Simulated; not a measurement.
# Timings for PtTe4: PBE, CCSD(T) and more

PtTe4 has 5 atoms, and is taken here as neutral and with spin multiplicity 1. A run at the CCSD(T)/def2-SVP level (136 basis functions) needed 93 s, on 4 threads of an Arm Neoverse V1, building on an earlier run. Every run below took under five minutes.

Neighbour distances: Pt–Te 2.54 to 2.73 Å, Te–Te 2.75 to 2.87 Å. Single points, computed with an electronic-structure code. Settings: no search from other starts; core potential; started from an earlier run. Each run used 4 threads of an Arm Neoverse V1.

| Method | Basis | Energy (hartree) | Correlation energy (hartree) | HOMO–LUMO gap (eV) | Dipole (D) | Wall time | Notes |
| --- | --- | --- | --- | --- | --- | --- | --- |
| PBE-D4 | def2-TZVP (240 functions) | −1191.66947 | – | 0.46 | 1.35 | 4.9 s | also forces |
| r²SCAN-D4 | def2-TZVP (240 functions) | −1192.09226 | – | 0.58 | – | 9.0 s |  |
| HF | def2-TZVP (240 functions) | −1186.53952 | – | 6.67 | – | 11 s |  |
| BHLYP-D4 | def2-TZVP (240 functions) | −1191.23387 | – | 3.39 | – | 14 s |  |
| LC-ωPBE | def2-TZVP (240 functions) | −1191.70782 | – | 5.87 | – | 7.5 s |  |
| PBE0-D4 | def2-TZVP (240 functions) | −1191.66026 | – | 1.89 | – | 11 s |  |
| MP2 | def2-TZVP (240 functions) | −1188.86895 | −2.32938 | – | – | 13 s | 16 frozen orbitals |
| CCSD(T) | def2-SVP (136 functions) | −1187.36672 | −0.88899 | – | – | 93 s | 16 frozen orbitals |

No ratio to PBE-D4/def2-TZVP is drawn for the higher levels, since the runs differ in settings.

The CCSD(T)/def2-SVP run was launched with `dft run in.yaml --threads 4 --pin off --events-out ev --progress --plain --max-ram 8704MiB`.

Times are wall-clock times, each measured once on a host shared with other jobs, which makes it rough. The program was a development build of December 2026, and later builds may differ in speed. The results hold for the settings shown, and need not be converged.
